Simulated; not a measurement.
# HgBr2 at 4 levels of theory: results, times and hardware

The system is a crystal of composition HgBr2. A run at the HSE06 level (6 atoms, 6×6×2 k mesh) finished in 53 s, on 4 threads of an Arm Neoverse V1. Every run below took under five minutes.

Cell: 6 atoms, space group P6_3/mmc, edges of 3.876, 3.876 and 13.311 Å, angles of 90°, 90° and 120°, 28.86 Å³ per atom. Single points with forces and stress, computed with an electronic-structure code. Settings: no spin polarisation.
- PBE (plane waves to 420 eV with PAW; 6×6×2 mesh; also fields on a grid): 2.7 s on 4 threads of an Arm Neoverse V1; gap 1.17 eV, pressure 2.4 GPa, largest force 0.097 eV/Å
- r²SCAN (plane waves to 500 eV with PAW; 12×12×2 mesh; also bands on a path): 16 s on 2 threads of an Arm Neoverse V2; gap 1.50 eV, pressure 1.0 GPa, largest force 0.005 eV/Å
- HSE06 (plane waves to 420 eV with PAW; 6×6×2 mesh; also fields on a grid): 53 s on 4 threads of an Arm Neoverse V1; gap 2.14 eV, pressure 0.8 GPa, largest force 0.177 eV/Å

With matching settings and hardware, HSE06 took about 19 times as long as PBE. No ratio to PBE is drawn for r²SCAN, since the runs differ in hardware and settings. The gap is 0.97 eV wider with HSE06 than with PBE.

Starting cell: 6 atoms, space group P6_3/mmc, edges of 3.871, 3.871 and 13.668 Å, angles of 90°, 90° and 120°, 29.56 Å³ per atom. Relaxation of cell and atoms, computed with an electronic-structure code. Settings: plane waves to 500 eV with PAW; a 12×12×2 k mesh; no spin polarisation. r²SCAN+rVV10 took 1.7 min on 2 threads of an Arm Neoverse V1. Result: relaxed volume 28.85 Å³/atom, gap 1.47 eV.

The HSE06 run was launched with `dft run input.yaml --threads 4 --pin off --max-ram 4608MiB --backend cpu --events-out ev --progress --plain --runs-dir out`.

Each time is the wall time of a single run on a host shared with other jobs, which makes it rough. The times of the program are those of a development build of December 2026. Gaps are read on the k mesh, which can miss the band edges. Results belong to these settings; their convergence is not shown here.
